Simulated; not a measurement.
# LaGa26As26 at 3 levels of theory: results, times and hardware

The system is a supercell of composition LaGa26As26. A run at the HSE06 level (53 atoms, 1×1×1 shifted k mesh) needed 88 s, on one NVIDIA H100 GPU and 2 threads of an AMD EPYC 7R13 (Zen 3). Every run below took under five minutes.

Cell: 53 atoms, edges of 12.017 Å, angles of 60°, 23.15 Å³ per atom. Single points with forces, computed with an electronic-structure code. Settings: spin-polarised; total moment held. Hardware for each run: one NVIDIA H100 GPU and 2 threads of an AMD EPYC 7R13 (Zen 3).

| Method | Basis | k mesh | Gap (eV) | Largest force (eV/Å) | Net moment (μB) | Wall time |
| --- | --- | --- | --- | --- | --- | --- |
| PBE | PAW (an earlier set), 420 eV | 2×2×2 shifted | none | 0.419 | 1.00 | 23 s |
| r²SCAN | PAW (an earlier set), 500 eV | 1×1×1 shifted | 0.57 | 0.308 | 1.00 | 21 s |
| HSE06 | PAW (an earlier set), 420 eV | 1×1×1 shifted | – | 0.238 | – | 88 s |

No ratio to PBE is drawn for r²SCAN or HSE06, since the runs differ in settings. At one k point in this cell, the results of HSE06 may be off.

Each time is the wall time of a single run on a host shared with other jobs, which makes it rough. Other jobs may have used the GPU too. The program was a development build of December 2026, and later builds may differ in speed. With spin, its times can include a search for a lower state. Gaps lie between the cell's highest filled and lowest empty level on the k mesh. Results belong to these settings; their convergence is not shown here.
